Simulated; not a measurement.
# What HF and r²SCAN cost for C5H5FO2S

C5H5FO2S (SMILES O=COC1CC(F)=CS1) has 14 atoms, and is taken here as neutral and with spin multiplicity 1. A run at the r²SCAN-D4/def2-SVP level (155 basis functions) needed 2.5 s, on 4 threads of an Arm Neoverse V1.

Neighbour distances include: C–S 1.75 to 1.85 Å, C–F 1.34 Å, C–O 1.19 to 1.42 Å, C–C 1.33 to 1.53 Å. Single points, computed with an electronic-structure code. Hardware for each run: 4 threads of an Arm Neoverse V1.

| Method | Basis | Energy (hartree) | Wall time | Notes |
| --- | --- | --- | --- | --- |
| r²SCAN-D4 | def2-SVP (155 functions) | −841.28731 | 2.5 s | no search from other starts |
| HF | STO-3G (54 functions) | −828.81007 | 0.28 s |  |

No ratio is drawn from the two times, since the runs differ in settings.

The r²SCAN-D4/def2-SVP run was launched with `dft run input.yaml --threads 4 --pin off --max-ram 7830MiB --events-out events.jsonl --progress --plain --runs-dir runs`.

Times are wall-clock times, each measured once on a host shared with other jobs, which makes it rough. The times of the program are those of a development build of December 2026. Unless noted, its times include a search for a lower state from other starts. Results belong to these settings; their convergence is not shown here.
